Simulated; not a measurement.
# In2Ga14As14P2: results and run times by method

The system is an interface cell of composition In2Ga14As14P2. A run at the HSE06 level (32 atoms, 4×3×1 k mesh) needed 59 s, on one NVIDIA GB300 GPU and 8 threads of an Arm Neoverse V2.

Cell: 32 atoms, edges of 4.156, 5.878 and 31.646 Å, angles of 90°. Single point with forces, populations and analysis of states, computed with an electronic-structure code. Settings: plane waves to 420 eV with PAW; a 4×3×1 k mesh; no spin polarisation. HSE06 took 59 s on one NVIDIA GB300 GPU and 8 threads of an Arm Neoverse V2. Result: gap 0.68 eV, largest force 0.034 eV/Å.

Another structure of this composition, at the start: 32 atoms, edges of 4.156, 5.878 and 31.363 Å, angles of 90°. Relaxation of the atoms and part of the cell, computed with an electronic-structure code. Further output: populations. Settings: plane waves to 420 eV with PAW; a 6×4×1 k mesh; no spin polarisation. PBEsol took 15 s on one NVIDIA GB300 GPU and 8 threads of an Arm Neoverse V2. Result: gap 0.09 eV.

The HSE06 run was launched with `dft run in.yaml --threads 8 --pin off --max-ram 118750MiB --runs-dir r --events-out ev --progress --plain --backend cuda --devices 0,`.

Times are wall-clock times, each measured once on a shared host, where other jobs can slow it. Other jobs may have used the GPU too. The times of the program are those of a development build of December 2026. Gaps lie between the cell's highest filled and lowest empty level on the k mesh. Results belong to these settings; their convergence is not shown here.
